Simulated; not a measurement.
# HfHO: results and run times by method

HfHO has 3 atoms, and is taken here as neutral and with spin multiplicity 2. A run at the CCSD(T)/def2-QZVPP level (168 basis functions) took 32 s, on one NVIDIA H100 GPU and 2 threads of an AMD EPYC 7R13 (Zen 3). Every run below took under five minutes.

Neighbour distances: Hf–O 1.84 Å, Hf–H 1.95 Å. Single points, computed with an electronic-structure code. Settings: unrestricted; core potential.

| Method | Basis | Energy (hartree) | Correlation energy (hartree) | Dipole (D) | Wall time | Hardware | Notes |
| --- | --- | --- | --- | --- | --- | --- | --- |
| PBE | def2-SVP (51 functions) | −123.65372 | – | – | 9.0 s | 1 thread, Arm Neoverse V1 |  |
| r²SCAN | def2-SVP (51 functions) | −123.68408 | – | 2.97 | 17 s | 1 thread, Arm Neoverse V1 | also forces |
| HF | def2-SVP (51 functions) | −122.77658 | – | – | 2.4 s | 1 thread, Arm Neoverse V1 |  |
| B3LYP | def2-SVP (51 functions) | −123.72582 | – | – | 3.0 s | 1 thread, Arm Neoverse V1 |  |
| CAM-B3LYP | def2-SVP (51 functions) | −123.63189 | – | – | 3.2 s | 1 thread, Arm Neoverse V1 |  |
| r²SCAN0 | def2-SVP (51 functions) | −123.61939 | – | – | 11 s | 1 thread, Arm Neoverse V1 |  |
| B2PLYP | def2-SVP (51 functions) | −123.47468 | – | – | 5.5 s | 1 thread, Arm Neoverse V1 | 5 frozen orbitals |
| MP2 | def2-SVP (51 functions) | −123.18725 | −0.41067 | – | 2.2 s | 1 thread, Arm Neoverse V1 | 1 frozen orbital |
| RPA@PBE | def2-SVP (51 functions) | −123.19946 | −0.46410 | – | 13 s | 1 thread, Arm Neoverse V1 | 5 frozen orbitals |
| CCSD(T) | def2-TZVPP (101 functions) | −123.26664 | −0.36812 | – | 13 s | 1 × NVIDIA H100 + 2 threads, AMD EPYC 7R13 (Zen 3) | 5 frozen orbitals |
| CCSD(T) | def2-QZVPP (168 functions) | −123.29303 | −0.38976 | – | 32 s | 1 × NVIDIA H100 + 2 threads, AMD EPYC 7R13 (Zen 3) | 5 frozen orbitals |
| CCSDT(Q) | def2-SVP (51 functions) | −123.08230 | −0.30572 | – | 76 s | 1 thread, Arm Neoverse V1 | 5 frozen orbitals |

No ratio to PBE/def2-SVP is drawn for the higher levels, because of different hardware or settings or searches for a lower state. The T1 diagnostic reaches 0.046, so coupled cluster is less dependable here than usual.

The CCSD(T)/def2-QZVPP run was launched with `dft run in.yaml --threads 2 --pin off --events-out ev --progress --plain --max-ram 24576MiB --backend cuda --devices 0, --max-vram 18GiB`.

Times are wall-clock times, each measured once on a shared host, where other jobs can slow it. Other jobs may have used the GPU too. The times of the program are those of a development build of December 2026. Unless noted, its times include a search for a lower state from other starts. Results belong to these settings; their convergence is not shown here.
